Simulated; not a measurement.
# Si9: results and run times by method

Si9 has 9 atoms, and is taken here with a charge of +1 and with spin multiplicity 2. A run at the CCSD(T)/def2-SVP level (162 basis functions) finished in 76 s, on 4 threads of an Arm Neoverse V2, building on an earlier run. Every run below took under five minutes.

Neighbour distances: Si–Si 2.32 to 2.73 Å. Single points, computed with an electronic-structure code. Settings: unrestricted; no search from other starts; started from an earlier run. Each run used 4 threads of an Arm Neoverse V2.
- PBE-D4 (def2-TZVP, 333 functions): 15 s; energy −2603.96819 hartree
- r²SCAN-D4 (def2-TZVP, 333 functions): 1.7 min; energy −2604.98414 hartree
- HF (def2-TZVP, 333 functions): 2.5 min; energy −2600.01424 hartree
- PBE0-D4 (def2-TZVP, 333 functions; also forces): 2.2 min; energy −2604.15497 hartree
- r²SCAN0-D4 (def2-TZVP, 333 functions): 3.6 min; energy −2604.92774 hartree
- CCSD(T) (def2-SVP, 162 functions; 45 frozen orbitals): 76 s; energy −2600.04656 hartree, correlation energy −0.95170 hartree

No ratio to PBE-D4/def2-TZVP is drawn for the higher levels, because of different settings or a start from an earlier run. ⟨S²⟩ of the unrestricted determinant reaches 1.74, against 0.75 for a pure spin state. The T1 diagnostic reaches 0.058, so coupled cluster is less dependable here than usual.

The CCSD(T)/def2-SVP run was launched with `dft run in.yaml --threads 4 --pin off --events-out ev --progress --plain --max-ram 6963MiB`.

Times are wall-clock times, each measured once on a shared host, where other jobs can slow it. The times of the program are those of a development build of December 2026. Results belong to these settings; their convergence is not shown here.
